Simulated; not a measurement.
C2O4 at 11 levels of theory: results, times and hardware

C2O4 (SMILES O=C=O.O=C=O) has 6 atoms, and is taken here as neutral and with spin multiplicity 1. A run at the CCSD(T)/def2-TZVPPD level (234 basis functions) needed 2.1 min, on 4 threads of an Arm Neoverse V1.

Neighbour distances: C–O 1.16 Å. No bond of normal length joins CO2 and CO2, which come within 3.12 Å. Single points, computed with an electronic-structure code. Each one ran with 4 threads of an Arm Neoverse V1.

Method     Basis                        Energy (hartree)  Correlation energy (hartree)  HOMO–LUMO gap (eV)  Wall time  Notes
BLYP-D4    def2-TZVPPD (234 functions)  −377.31649        –                             –                   1.7 s
PBE-D4     def2-TZVPPD (234 functions)  −376.96306        –                             –                   1.6 s
B97M-V     def2-TZVPPD (234 functions)  −377.25810        –                             –                   5.5 s
r²SCAN-D4  def2-TZVPPD (234 functions)  −377.16309        –                             –                   2.6 s
HF         STO-3G (30 functions)        −370.12844        –                             –                   0.10 s
B3LYP-D4   def2-TZVPPD (234 functions)  −377.34699        –                             –                   1.9 s
HSE06-D4   def2-TZVPPD (234 functions)  −376.92183        –                             –                   1.9 s
PBE0-D4    def2-TZVPPD (234 functions)  −376.93837        –                             10.24               1.9 s
B2PLYP     def2-TZVPPD (234 functions)  −377.10624        –                             –                   4.0 s      6 frozen orbitals
MP2        def2-QZVPPD (390 functions)  −376.74006        −1.28926                      –                   11 s       6 frozen orbitals
CCSD(T)    def2-TZVPPD (234 functions)  −376.67679        −1.24120                      –                   2.1 min    6 frozen orbitals

On like hardware and at like settings, PBE0-D4/def2-TZVPPD took about 1.2 times as long as PBE-D4/def2-TZVPPD, B2PLYP/def2-TZVPPD about 2.6 times and CCSD(T)/def2-TZVPPD about 83 times. No ratio to PBE-D4/def2-TZVPPD is drawn for MP2/def2-QZVPPD, since the runs differ in settings.

Neighbour distances at the start: C–O 1.17 to 1.18 Å. No bond of normal length joins CO2 and CO2, which come within 3.05 Å. Geometry optimisations, computed with an electronic-structure code.

Method     Basis                       Energy (hartree)  Wall time  Hardware
PBE-D4     def2-SVP (84 functions)     −376.51895        12 s       2 threads, Intel Xeon at 2.5 GHz (Skylake/Cascade Lake)
r²SCAN-D4  def2-TZVPP (186 functions)  −377.16217        62 s       4 threads, AMD EPYC (Zen 3)
PBE0-D4    def2-TZVPP (186 functions)  −376.93705        52 s       4 threads, AMD EPYC (Zen 3)

No ratio to PBE-D4/def2-SVP is drawn for r²SCAN-D4/def2-TZVPP or PBE0-D4/def2-TZVPP, since the runs differ in hardware and settings.

The CCSD(T)/def2-TZVPPD run was launched with:
    dft run in.yaml --threads 4 --pin off --events-out ev --progress --plain --max-ram 9574MiB

Each time is the wall time of a single run on a host shared with other jobs, which makes it rough. The program was a development build of December 2026, and later builds may differ in speed. Unless noted, its times include a search for a lower state from other starts. The results hold for the settings shown, and need not be converged.
